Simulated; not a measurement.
# The cost of calculations on C3H11NSn

C3H11NSn (SMILES [CH3][Sn]([CH3])([CH3])[NH2]) has 16 atoms, and is taken here as neutral and with spin multiplicity 1. A run at the CCSD(T)/def2-SVP level (137 basis functions) took 34 s, on 4 threads of an Arm Neoverse V1. Every run below took under a minute.

Neighbour distances: Sn–N 2.04 Å, Sn–C 2.14 to 2.15 Å, N–H 1.01 Å, C–H 1.09 Å. Single points, run with an electronic-structure code. Settings: core potential. Each run used 4 threads of an Arm Neoverse V1.

| Method | Basis | Energy (hartree) | Correlation energy (hartree) | HOMO–LUMO gap (eV) | Dipole (D) | Wall time | Notes |
| --- | --- | --- | --- | --- | --- | --- | --- |
| LDA | def2-TZVPP (328 functions) | −388.11226 | – | 4.91 | – | 2.5 s |  |
| revPBE-D4 | def2-TZVPP (328 functions) | −390.09644 | – | 4.94 | – | 3.8 s |  |
| B97M-V | def2-TZVPP (328 functions) | −390.06944 | – | 5.41 | – | 18 s |  |
| r²SCAN-D4 | def2-TZVPP (328 functions) | −390.05030 | – | 5.74 | 1.12 | 9.5 s | also forces |
| CAM-B3LYP-D4 | def2-TZVPP (328 functions) | −389.97049 | – | 9.28 | – | 7.5 s |  |
| HSE06-D4 | def2-TZVPP (328 functions) | −389.86074 | – | 6.34 | – | 7.0 s |  |
| PBE0-D4 | def2-TZVPP (328 functions) | −389.87410 | – | 7.11 | – | 6.5 s |  |
| PBE-QIDH | def2-TZVPP (328 functions) | −389.65070 | – | – | – | 14 s | 8 frozen orbitals |
| MP2 | def2-TZVPP (328 functions) | −388.98389 | −1.09909 | – | – | 9.0 s | 8 frozen orbitals |
| RPA@PBE | def2-TZVPP (328 functions) | −389.58174 | −1.75421 | – | – | 16 s | 8 frozen orbitals |
| CCSD(T) | def2-SVP (137 functions) | −388.49034 | −0.82355 | – | – | 34 s | 8 frozen orbitals |

At the same numerical settings on the same kind of machine, PBE-QIDH/def2-TZVPP took about 5.5 times as long as LDA/def2-TZVPP, MP2/def2-TZVPP about 3.7 times and RPA@PBE/def2-TZVPP about 6.3 times. No ratio to LDA/def2-TZVPP is drawn for r²SCAN-D4/def2-TZVPP or CCSD(T)/def2-SVP, since the runs differ in settings.

The CCSD(T)/def2-SVP run was launched with `dft run in.yaml --threads 4 --pin off --events-out ev --progress --plain --max-ram 11315MiB`.

Times are wall-clock times, each measured once on a shared host, where other jobs can slow it. The program was a development build of December 2026, and later builds may differ in speed. Unless noted, its times include a search for a lower state from other starts. Results belong to these settings; their convergence is not shown here.
